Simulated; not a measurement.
# MgSi48C48: results and run times by method

The system is a supercell of composition MgSi48C48. A run at the HSE06 level (97 atoms, 1×1×1 shifted k mesh) took 52 s, on one NVIDIA H100 GPU and 5 threads of an AMD EPYC 7R13 (Zen 3), building on an earlier run. Every run below took under a minute.

Cell: 97 atoms, edges of 10.718, 10.718 and 10.129 Å, angles of 90°, 90° and 120°, 10.39 Å³ per atom. Single points with forces, computed with an electronic-structure code. Settings: spin-polarised; total moment held. Hardware for each run: one NVIDIA H100 GPU and 5 threads of an AMD EPYC 7R13 (Zen 3).

| Method | Basis | k mesh | Gap (eV) | Largest force (eV/Å) | Net moment (μB) | Wall time | Notes |
| --- | --- | --- | --- | --- | --- | --- | --- |
| PBE | PAW (an earlier set), 420 eV | 2×2×2 shifted | none | 0.271 | 2.00 | 24 s | started from an earlier run; also populations, field gradients and analysis of states |
| r²SCAN | PAW (an earlier set), 500 eV | 1×1×1 shifted | none | 0.108 | 2.00 | 20 s |  |
| HSE06 | PAW (an earlier set), 420 eV | 1×1×1 shifted | – | 0.092 | – | 52 s | started from an earlier run; also populations, field gradients and analysis of states |

No ratio to PBE is drawn for r²SCAN or HSE06, since the runs differ in settings. At one k point in this cell, the results of HSE06 may be off.

Each time is the wall time of a single run on a shared host, where other jobs can slow it. Other jobs may have used the GPU too. The times of the program are those of a development build of December 2026. With spin, its times can include a search for a lower state. The 1×1×1 mesh is coarse, and a denser one would cost more. Results belong to these settings; their convergence is not shown here.
